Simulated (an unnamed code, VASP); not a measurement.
# Sn16Se16F: results and run times by method

The system is a supercell of composition Sn16Se16F. A run at the PBE0 level (33 atoms, 1×1×1 k mesh) needed 23 min in VASP, with 4 MPI ranks on an Intel Xeon Platinum 8375C (Ice Lake).

Cell: 33 atoms, edges of 11.812, 8.416 and 9.117 Å, angles of 90°, 27.46 Å³ per atom. Single points with forces, stress and populations, run with VASP 6.6.1. Settings: plane waves to 520 eV with PAW (F, Se, Sn_d); a 1×1×1 k mesh; spin-polarised; total moment held.

| Method | Pressure (GPa) | Largest force (eV/Å) | Net moment (μB) | Wall time | Hardware | Notes |
| --- | --- | --- | --- | --- | --- | --- |
| PBE | 2.8 | 0.059 | 1.00 | 10 min | 1 MPI rank, Intel Xeon | also fields on a grid |
| PBE0 | 0.7 | 0.424 | 1.00 | 23 min | 4 MPI ranks, Intel Xeon Platinum 8375C (Ice Lake) | PRECFOCK = Fast |

No ratio is drawn from the two times, since the runs differ in hardware and settings. The time of PBE0 includes a first step with PBE, which took 5.2 min.

The cell is the same as above. Single point with forces, run with the unnamed code. Settings: plane waves to 420 eV with PAW (an earlier set); a 1×1×1 k mesh; spin-polarised; total moment held. PBE0 result: gap 1.06 eV, largest force 0.497 eV/Å, net moment 1.00 μB.

At one k point in this cell, the results of PBE0 may be off.

Each step of the PBE0 (VASP) run was launched with `mpirun -np 4 vasp_gam > vasp.out`.

Each time is the wall time of a single run on a host shared with other jobs, which makes it rough. Gaps lie between the cell's highest filled and lowest empty level on the k mesh. The 1×1×1 mesh is coarse, and a denser one would cost more. Results belong to these settings; their convergence is not shown here.
